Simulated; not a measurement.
# The cost of calculations on Si10Br2

The system is a slab of composition Si10Br2. A relaxation of the atoms at the r²SCAN level (12 atoms, 8×8×1 k mesh) needed 28 s, on 4 threads of an AMD EPYC 7R43 (Zen 3). Every run below took under a minute.

Starting cell: 12 atoms, edges of 3.840, 3.840 and 31.786 Å, angles of 90°, 90° and 60°. Relaxations of the atoms, run with an electronic-structure code. Further output: fields on a grid. Settings: an 8×8×1 k mesh; no spin polarisation.

| Method | Basis | Gap (eV) | Wall time | Hardware |
| --- | --- | --- | --- | --- |
| LDA | PAW, 420 eV | 0.63 | 24 s | 4 threads, Intel Xeon at 2.5 GHz (Skylake/Cascade Lake) |
| PBE | PAW, 420 eV | 0.80 | 27 s | 4 threads, Intel Xeon at 2.5 GHz (Skylake/Cascade Lake) |
| r²SCAN | PAW, 500 eV | 0.98 | 28 s | 4 threads, AMD EPYC 7R43 (Zen 3) |

No ratio to PBE is drawn for r²SCAN, since the runs differ in hardware and settings.

The r²SCAN run was launched with `dft run input.yaml --threads 4 --pin off --max-ram 10240MiB --backend cpu --events-out ev --progress --plain --runs-dir out`.

Each time is the wall time of a single run on a shared host, where other jobs can slow it. The program was a development build of December 2026, and later builds may differ in speed. Gaps lie between the cell's highest filled and lowest empty level on the k mesh. Results belong to these settings; their convergence is not shown here.
